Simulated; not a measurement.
# Timings for NiO: PBE, RPA@PBE and more

NiO has 2 atoms, and is taken here with a charge of +1 and with spin multiplicity 2. A run at the RPA@PBE/def2-TZVPP level (95 basis functions) needed 21 s, on one NVIDIA H100 GPU and 2 threads of an AMD EPYC 7R13 (Zen 3). Every run below took under five minutes.

Neighbour distances: Ni–O 1.69 Å. Single points, computed with an electronic-structure code. Settings: def2-TZVPP (95 functions); unrestricted.

| Method | Energy (hartree) | Correlation energy (hartree) | Wall time | Hardware | Notes |
| --- | --- | --- | --- | --- | --- |
| PBE | −1582.86914 | – | 14 s | 1 × NVIDIA H100 + 2 threads, AMD EPYC 7R13 (Zen 3) |  |
| r²SCAN | −1583.12357 | – | 14 s | 1 × NVIDIA H100 + 2 threads, AMD EPYC 7R13 (Zen 3) | also forces |
| HF | −1581.39869 | – | 64 s | 1 thread, AMD EPYC 7R13 (Zen 3) |  |
| B3LYP | −1583.20612 | – | 15 s | 1 × NVIDIA H100 + 2 threads, AMD EPYC 7R13 (Zen 3) |  |
| ωB97M-V | −1583.05355 | – | 28 s | 1 × NVIDIA H100 + 2 threads, AMD EPYC 7R13 (Zen 3) | also forces |
| ωB97X-V | −1582.97486 | – | 20 s | 1 × NVIDIA H100 + 2 threads, AMD EPYC 7R13 (Zen 3) |  |
| B2PLYP | −1582.81771 | – | 22 s | 1 × NVIDIA H100 + 2 threads, AMD EPYC 7R13 (Zen 3) | 10 frozen orbitals |
| RPA@PBE | −1582.15578 | −0.96509 | 21 s | 1 × NVIDIA H100 + 2 threads, AMD EPYC 7R13 (Zen 3) | 10 frozen orbitals |

No ratio to PBE is drawn for the higher levels, because of different settings or searches for a lower state. ⟨S²⟩ of the unrestricted determinant reaches 1.80, against 0.75 for a pure spin state. A busy host probably lengthened the runs of PBE, B3LYP and RPA@PBE.

The RPA@PBE run was launched with `dft run in.yaml --threads 2 --pin off --events-out ev --progress --plain --max-ram 24576MiB --backend cuda --devices 0, --max-vram 18GiB`.

Each time is the wall time of a single run on a shared host, where other jobs can slow it. Other jobs may have used the GPU too. The program was a development build of December 2026, and later builds may differ in speed. Unless noted, its times include a search for a lower state from other starts. Results belong to these settings; their convergence is not shown here.
